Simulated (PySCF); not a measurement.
# C4H10FOSi: results and run times by method

C4H10FOSi (SMILES COC[Si+](C)CF) has 17 atoms, and is taken here with a charge of +1 and with spin multiplicity 1. An NMR calculation at the PBE0/pcSseg-1 level (176 basis functions) took 26 s in PySCF, on 1 thread of an Arm Neoverse V1. Every run below took under a minute.

Neighbour distances: Si–C 1.88 to 1.91 Å, C–F 1.37 Å, C–O 1.41 to 1.42 Å, C–H 1.09 to 1.10 Å. NMR calculations, computed with PySCF 2.14.0 (with in-house routines). Settings: density fitting. Each one ran with 1 thread of an Arm Neoverse V1.

| Method | Basis | Mean C shielding (ppm) | Mean H shielding (ppm) | HOMO–LUMO gap (eV) | Wall time | Notes |
| --- | --- | --- | --- | --- | --- | --- |
| OPBE | 6-31G (87 functions) | 135.6 | 28.43 | 1.43 | 19 s | also field gradients and a triplet excitation |
| BHandHLYP | pcSseg-1 (176 functions) | 125.4 | 27.83 | 7.06 | 20 s | continuum solvent, chloroform |
| PBE0 | pcSseg-1 (176 functions) | 121.6 | 27.52 | 4.11 | 26 s | also field gradients and a triplet excitation |

No ratio to OPBE/6-31G is drawn for BHandHLYP/pcSseg-1 or PBE0/pcSseg-1, since the runs differ in settings.

Times are wall-clock times, each measured once on a shared host, where other jobs can slow it. The results hold for the settings shown, and need not be converged.
